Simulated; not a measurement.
# What PBE and PBE0 cost for GaAs2

GaAs2 has 3 atoms, and is taken here with a charge of +1 and with spin multiplicity 3, which need not be its ground state. A run at the PBE0-D4/def2-TZVP level (144 basis functions) needed 5.5 s, on 4 threads of an Arm Neoverse V1. Every run below took under ten seconds.

Neighbour distances: As–As 2.18 Å, Ga–As 2.72 Å. Single points, computed with an electronic-structure code. Settings: def2-TZVP (144 functions); unrestricted; no search from other starts. Each one ran with 4 threads of an Arm Neoverse V1.

| Method | Energy (hartree) | Wall time | Notes |
| --- | --- | --- | --- |
| PBE-D4 | −6395.38499 | 2.6 s | started from an earlier run |
| r²SCAN-D4 | −6396.30132 | 7.0 s | started from an earlier run |
| PBE0-D4 | −6395.54111 | 5.5 s |  |

No ratio to PBE-D4 is drawn for r²SCAN-D4 or PBE0-D4, because of different settings or a start from an earlier run.

The PBE0-D4 run was launched with `dft run in.yaml --threads 4 --pin off --events-out ev --progress --plain --max-ram 3916MiB`.

Each time is the wall time of a single run on a shared host, where other jobs can slow it. The times of the program are those of a development build of December 2026. Results belong to these settings; their convergence is not shown here.
